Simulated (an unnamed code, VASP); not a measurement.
# The cost of calculations on MnO

The system is a periodic cell of composition MnO. A run at the PBE0 level (2 atoms, 5×5×5 k mesh) needed 22 s in the unnamed code, on one NVIDIA H100 GPU and 2 threads of an AMD EPYC 7R13 (Zen 3).

Cell: 2 atoms, edges of 3.432, 3.432 and 3.440 Å, angles of 120°, 120° and 60°, 14.34 Å³ per atom. Single points with forces and stress, run with the unnamed code. Settings: spin-polarised.
- PBE (all-electron LAPW; 9×9×9 mesh; also bands on a path): 1.9 min on 2 threads of an AMD EPYC 7R43 (Zen 3); no gap, pressure −3.9 GPa, net moment 5.00 μB
- PBEsol (all-electron LAPW; 9×9×9 mesh; also bands on a path): 77 s on 2 threads of an AMD EPYC 7R43 (Zen 3); no gap, pressure −8.4 GPa, net moment 5.00 μB
- r²SCAN (plane waves to 500 eV with PAW; 9×9×9 mesh): 45 s on 1 thread of an Intel Xeon at 2.3 GHz; no gap, pressure −6.3 GPa, net moment 5.00 μB
- PBE0 (plane waves to 420 eV with PAW; 5×5×5 mesh; also fields on a grid): 22 s on one NVIDIA H100 GPU and 2 threads of an AMD EPYC 7R13 (Zen 3); gap 1.09 eV, pressure −5.1 GPa, net moment 5.00 μB
- PBE0 (plane waves to 420 eV with PAW; 6×6×6 mesh): 1.7 min on 2 threads of an Arm Neoverse V1; gap 1.06 eV, pressure −5.1 GPa, net moment 5.00 μB

No ratio to PBE is drawn for r²SCAN, PBE0 (GPU) or PBE0 (CPU), since the runs differ in hardware and settings.

The starting cell is the same as above. Relaxation of cell and atoms, computed with VASP 6.6.1. Further output: populations. Settings: plane waves to 600 eV with PAW (Mn_pv, O); a 7×7×7 k mesh; spin-polarised; rSCAN. Result: relaxed volume 13.54 Å³/atom, no gap, net moment 5.00 μB.

The rSCAN run was launched with `mpirun -np 1 vasp_std > vasp.out`.

Times are wall-clock times, each measured once on a shared host, where other jobs can slow it. Other jobs may have used the GPU too. The times of the unnamed code are those of a development build of December 2026. With spin, its times can include a search for a lower state. Gaps are read on the k mesh, which can miss the band edges. Some runs may not have reached the lowest state. The results hold for the settings shown, and need not be converged.
